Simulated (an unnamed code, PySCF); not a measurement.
CHOS: results and run times by method

CHOS (SMILES OC#[S+]) has 4 atoms, and is taken here with a charge of +1 and with spin multiplicity 1.

Neighbour distances at the start: C–S 1.49 Å, C–O 1.23 Å, O–H 0.98 Å. Geometry optimisations, computed with the unnamed code.

Method     Basis                       Energy (hartree)  Correlation energy (hartree)  Wall time  Hardware                                                 Notes
PBE-D4     def2-TZVPP (118 functions)  −511.55837        –                             4.4 s      2 threads, AMD EPYC 9R14 (Zen 4)
r²SCAN-D4  def2-TZVPP (118 functions)  −511.75975        –                             7.0 s      2 threads, AMD EPYC 9R14 (Zen 4)
B3LYP-D4   def2-TZVPP (118 functions)  −511.86209        –                             6.4 s      2 threads, AMD EPYC 9R14 (Zen 4)
B2PLYP     def2-TZVPP (118 functions)  −511.64167        –                             16 s       2 threads, AMD EPYC 9R14 (Zen 4)                         7 frozen orbitals
MP2        def2-TZVPP (118 functions)  −511.12240        −0.54354                      38 s       2 threads, Intel Xeon at 2.5 GHz (Skylake/Cascade Lake)  7 frozen orbitals
CCSD(T)    cc-pV(T+d)Z                 −511.16437        −0.58366                      2.4 min    4 threads, Arm Neoverse N1                               7 frozen orbitals

No ratio to PBE-D4/def2-TZVPP is drawn for the higher levels, because of different hardware or settings or possibly different numbers of steps.

Another geometry was used too. Neighbour distances: C–S 1.50 Å, C–O 1.23 Å, O–H 0.98 Å. Single points, computed with PySCF 2.14.0 (with in-house routines). Each one ran with 1 thread of an Arm Neoverse V1.

Method   Basis                         Energy (hartree)  Correlation energy (hartree)  HOMO–LUMO gap (eV)  Notes
HF       ma-def2-TZVP (117 functions)  −510.57824        –                             13.81               density fitting
M06-2X   def2-TZVP (105 functions)     −511.77583        –                             9.31                density fitting
MP2      ma-def2-TZVP (117 functions)  −511.11590        −0.53757                      –                   7 frozen orbitals
CCSD(T)  ma-def2-TZVP (117 functions)  −511.15470        −0.57636                      –                   7 frozen orbitals

No ratio to HF/ma-def2-TZVP is drawn for M06-2X/def2-TZVP, MP2/ma-def2-TZVP or CCSD(T)/ma-def2-TZVP, since the runs differ in settings. MP2/ma-def2-TZVP gives 93 % of the correlation energy of CCSD(T)/ma-def2-TZVP.

The CCSD(T)/cc-pV(T+d)Z run was launched with:
    dft run input.yaml --threads 4 --pin off --max-ram 10240MiB --backend cpu --events-out ev --progress --plain --runs-dir out

Each time is the wall time of a single run on a shared host, where other jobs can slow it. The times of the unnamed code are those of a development build of December 2026. Unless noted, its times include a search for a lower state from other starts. Results belong to these settings; their convergence is not shown here.
